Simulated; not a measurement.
# How long does r²SCAN take for Mn4Rh4?

The system is a slab of composition Mn4Rh4. A run at the r²SCAN level (8 atoms, 10×10×1 k mesh) finished in 3.0 min, on 4 threads of an Arm Neoverse V1.

Cell: 8 atoms, edges of 2.779, 2.779 and 27.460 Å, angles of 90°. Single points with forces, run with an electronic-structure code. Settings: a 10×10×1 k mesh; spin-polarised.

| Method | Basis | Gap (eV) | Largest force (eV/Å) | Net moment (μB) | Wall time | Hardware | Notes |
| --- | --- | --- | --- | --- | --- | --- | --- |
| PBE | PAW, 420 eV | none | 0.895 | 14.32 | 75 s | 4 threads, Arm Neoverse N1 | also fields on a grid |
| r²SCAN | PAW, 500 eV | none | 0.682 | 16.20 | 3.0 min | 4 threads, Arm Neoverse V1 | also bands on a path and band characters |

No ratio is drawn from the two times, since the runs differ in hardware and settings. The forces show that the atoms are well away from equilibrium.

The r²SCAN run was launched with `dft run input.yaml --threads 4 --pin off --max-ram 11264MiB --backend cpu --events-out ev --progress --plain --runs-dir out`.

Times are wall-clock times, each measured once on a shared host, where other jobs can slow it. The times of the program are those of a development build of December 2026. With spin, its times can include a search for a lower state. Some runs may not have reached the lowest state. The results hold for the settings shown, and need not be converged.
